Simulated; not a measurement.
Timings for CaCl2: PBE, HSE06 and more

The system is a crystal of composition CaCl2. A run at the HSE06 level (12 atoms, 4×2×2 k mesh) took 42 s, on 8 threads of an Intel Xeon Platinum 8175M (Skylake). Every run below took under a minute.

Cell: 12 atoms, space group Pbcn, edges of 6.247, 7.564 and 6.859 Å, angles of 90°, 27.01 Å³ per atom. Single points with forces and stress, run with an electronic-structure code. Settings: no spin polarisation.

Method  Basis                         k mesh  Gap (eV)  Pressure (GPa)  Largest force (eV/Å)  Wall time  Hardware
PBEsol  PAW (an earlier set), 420 eV  4×2×4   5.54      0.0             0.001                 17 s       4 threads, Intel Xeon at 2.6 GHz (Ice Lake)
r²SCAN  PAW (an earlier set), 500 eV  4×4×4   6.24      1.1             0.063                 13 s       8 threads, Intel Xeon Platinum 8488C (Sapphire Rapids)
HSE06   PAW (an earlier set), 420 eV  4×2×2   7.23      1.6             0.045                 42 s       8 threads, Intel Xeon Platinum 8175M (Skylake)

No ratio to PBEsol is drawn for r²SCAN or HSE06, since the runs differ in hardware and settings.

Starting cell: 12 atoms, space group Pbcn, edges of 6.305, 7.659 and 6.936 Å, angles of 90°, 27.91 Å³ per atom. Relaxations of cell and atoms, computed with an electronic-structure code. Settings: a 4×4×4 k mesh; no spin polarisation.

Method  Basis                         Relaxed volume (Å³/atom)  Gap (eV)  Wall time  Hardware                                                Notes
PBE     PAW (an earlier set), 420 eV  28.51                     5.60      12 s       8 threads, Intel Xeon 6975P-C (Granite Rapids)
r²SCAN  PAW (an earlier set), 500 eV  27.78                     6.21      52 s       8 threads, Intel Xeon Platinum 8488C (Sapphire Rapids)  also fields on a grid

No ratio is drawn from the two times, since the runs differ in hardware and settings.

The HSE06 run was launched with:
    dft run input.yaml --threads 8 --pin off --max-ram 22528MiB --backend cpu --events-out ev --progress --plain --runs-dir out

Times are wall-clock times, each measured once on a shared host, where other jobs can slow it. The program was a development build of December 2026, and later builds may differ in speed. Gaps are read on the k mesh, which can miss the band edges. Results belong to these settings; their convergence is not shown here.
